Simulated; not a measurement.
# What PBE and r²SCAN cost for Rh2ZnIn

The system is a crystal of composition Rh2ZnIn. A relaxation of cell and atoms at the r²SCAN level (4 atoms, 12×12×12 k mesh) took 1.8 min, on 1 thread of an Arm Neoverse V2.

Starting cell: 4 atoms, space group Fm-3m, edges of 4.433 Å, angles of 60°, 15.40 Å³ per atom. Relaxations of cell and atoms, run with an electronic-structure code. Settings: a 12×12×12 k mesh; no spin polarisation.
- PBE (plane waves to 420 eV with PAW): 18 s on 1 thread of an Intel Xeon 6975P-C (Granite Rapids); relaxed volume 15.38 Å³/atom, no gap
- r²SCAN (plane waves to 500 eV with PAW): 1.8 min on 1 thread of an Arm Neoverse V2; relaxed volume 14.90 Å³/atom, no gap

No ratio is drawn from the two times, since the runs differ in hardware and settings.

The r²SCAN run was launched with `dft run input.yaml --threads 1 --pin off --max-ram 2560MiB --backend cpu --events-out ev --progress --plain --runs-dir out`.

Each time is the wall time of a single run on a shared host, where other jobs can slow it. The program was a development build of December 2026, and later builds may differ in speed. Results belong to these settings; their convergence is not shown here.
